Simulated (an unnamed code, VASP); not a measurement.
# What PBE and HSE06 cost for PrO2

The system is a crystal of composition PrO2. A run at the HSE06 level (6 atoms, 3×3×2 k mesh) needed 1.7 min in the unnamed code, on 4 threads of an Arm Neoverse V1.

Cell: 6 atoms, space group Fm-3m, edges of 3.820, 3.820 and 7.640 Å, angles of 60°, 13.14 Å³ per atom. Single points with forces and stress, run with the unnamed code. Settings: plane waves to 420 eV with PAW; no spin polarisation.

| Method | k mesh | Gap (eV) | Pressure (GPa) | Largest force (eV/Å) | Wall time | Hardware | Notes |
| --- | --- | --- | --- | --- | --- | --- | --- |
| PBE | 6×6×3 | none | 1.5 | 0.000 | 2.1 s | 2 threads, Arm Neoverse V1 |  |
| PBEsol+U | 6×6×6 | none | −2.8 | 0.183 | 4.2 s | 4 threads, Intel Xeon Platinum 8488C (Sapphire Rapids) | U = 5 eV on Pr; also populations |
| HSE06 | 3×3×2 | none | −3.9 | 0.114 | 1.7 min | 4 threads, Arm Neoverse V1 | also fields on a grid |

No ratio to PBE is drawn for HSE06, since the runs differ in hardware and settings.

Starting cell: 3 atoms, space group Fm-3m, edges of 3.760 Å, angles of 60°, 12.53 Å³ per atom. Relaxation of cell and atoms, computed with VASP 6.6.1. Further output: populations. Settings: plane waves to 800 eV with PAW (O, Pr); a 6×6×6 k mesh; spin-polarised; r²SCAN+U (U = 4.95 eV on Pr). Result: relaxed volume 13.16 Å³/atom, no gap.

r²SCAN+U includes a first relaxation with PBE.

The HSE06 run was launched with `dft run input.yaml --threads 4 --pin off --max-ram 10240MiB --backend cpu --events-out ev --progress --plain --runs-dir out`.

Times are wall-clock times, each measured once on a shared host, where other jobs can slow it. The times of the unnamed code are those of a development build of December 2026. The 3×3×2 mesh is coarse, and a denser one would cost more. Some runs may not have reached the lowest state. Results belong to these settings; their convergence is not shown here.
